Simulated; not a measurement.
# What wPBEh and ωB97M-V cost for C3H5Ga

C3H5Ga (SMILES C=[C]1[CH2][GaH]1) has 9 atoms, and is taken here as neutral and with spin multiplicity 3, which need not be its ground state. A run at the ωB97M-V/aug-cc-pVTZ level (312 basis functions) took 44 s, on 2 threads of an Arm Neoverse V1. Every run below took under five minutes.

Neighbour distances: Ga–C 1.90 to 1.98 Å, C–C 1.33 to 1.51 Å, Ga–H 1.54 Å, C–H 1.08 to 1.09 Å. Single points, computed with an electronic-structure code. Each one ran with 2 threads of an Arm Neoverse V1.
- wPBEh (def2-SVP, 99 functions; unrestricted; scalar-relativistic; also forces): 16 s; energy −2056.34840 hartree, dipole 1.30 D
- ωB97M-V (aug-cc-pVTZ, 312 functions; restricted open-shell; no search from other starts): 44 s; energy −2041.88216 hartree
- ωB97X (cc-pVTZ-DK, 203 functions; unrestricted; also forces): 66 s; energy −2061.10938 hartree, dipole 1.26 D

No ratio to wPBEh/def2-SVP is drawn for ωB97M-V/aug-cc-pVTZ or ωB97X/cc-pVTZ-DK, since the runs differ in settings.

The ωB97M-V/aug-cc-pVTZ run was launched with `dft run in.yaml --threads 2 --pin off --events-out ev --progress --plain --max-ram 4352MiB`.

Each time is the wall time of a single run on a shared host, where other jobs can slow it. The times of the program are those of a development build of December 2026. Unless noted, its times include a search for a lower state from other starts. Results belong to these settings; their convergence is not shown here.
